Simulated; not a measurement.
# Cr4N4 at 7 levels of theory: results, times and hardware

Cr4N4 has 8 atoms, and is taken here as neutral and with spin multiplicity 3, which need not be its ground state. A run at the MP2/def2-TZVP level (304 basis functions) needed 2.5 min, on 4 threads of an Arm Neoverse V1, building on an earlier run. Every run below took under ten minutes.

Neighbour distances: Cr–Cr 2.10 to 2.84 Å, Cr–N 1.70 to 2.47 Å, N–N 1.31 Å. Single points, run with an electronic-structure code. Settings: unrestricted; no search from other starts. Each one ran with 4 threads of an Arm Neoverse V1.

| Method | Basis | Energy (hartree) | Correlation energy (hartree) | Wall time | Notes |
| --- | --- | --- | --- | --- | --- |
| LDA | def2-TZVP (304 functions) | −4386.45389 | – | 15 s | started from an earlier run |
| PBE-D4 | def2-TZVP (304 functions) | −4395.95752 | – | 28 s | started from an earlier run |
| r²SCAN-D4 | def2-TZVP (304 functions) | −4396.81952 | – | 2.7 min | started from an earlier run |
| HF | STO-3G (92 functions) | −4344.40907 | – | 22 s |  |
| BHLYP-D4 | def2-TZVP (304 functions) | −4396.52362 | – | 6.0 min | started from an earlier run |
| PBE0-D4 | def2-TZVP (304 functions) | −4395.82585 | – | 4.6 min | started from an earlier run |
| MP2 | def2-TZVP (304 functions) | −4393.17835 | −2.37034 | 2.5 min | 24 frozen orbitals; started from an earlier run |

No ratio to PBE-D4/def2-TZVP is drawn for the higher levels, because of a start from an earlier run. ⟨S²⟩ of the unrestricted determinant reaches 10.58, against 2.00 for a pure spin state.

The MP2/def2-TZVP run was launched with `dft run in.yaml --threads 4 --pin off --events-out ev --progress --plain --max-ram 6963MiB`.

Each time is the wall time of a single run on a shared host, where other jobs can slow it. The program was a development build of December 2026, and later builds may differ in speed. The results hold for the settings shown, and need not be converged.
